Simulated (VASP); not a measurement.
# Timings for TaBi: PBE, r²SCAN and more

The system is a crystal of composition TaBi. A run at the r²SCAN level (2 atoms, 10×10×10 k mesh) took 5.9 min in VASP, with 1 MPI rank on an Intel Xeon Platinum 8259CL (Cascade Lake).

Cell: 2 atoms, space group F-43m, edges of 4.569 Å, angles of 60°, 33.71 Å³ per atom. Single points, computed with VASP 6.6.1. Settings: plane waves to 520 eV with PAW (Bi_d, Ta_pv); a 10×10×10 k mesh; no spin polarisation. Hardware for each run: 1 MPI rank on an Intel Xeon Platinum 8259CL (Cascade Lake).

| Method | Gap (eV) | Pressure (GPa) | Wall time |
| --- | --- | --- | --- |
| PBE | none | −0.1 | 77 s |
| PBEsol | none | −2.8 | 98 s |
| r²SCAN | none | −1.5 | 5.9 min |

With matching settings and hardware, r²SCAN took about 4.6 times as long as PBE. The time of r²SCAN includes a first step with PBE, which took 58 s.

Each step of the r²SCAN run was launched with `mpirun -np 1 vasp_std > vasp.out`.

Each time is the wall time of a single run on a host shared with other jobs, which makes it rough. Results belong to these settings; their convergence is not shown here.
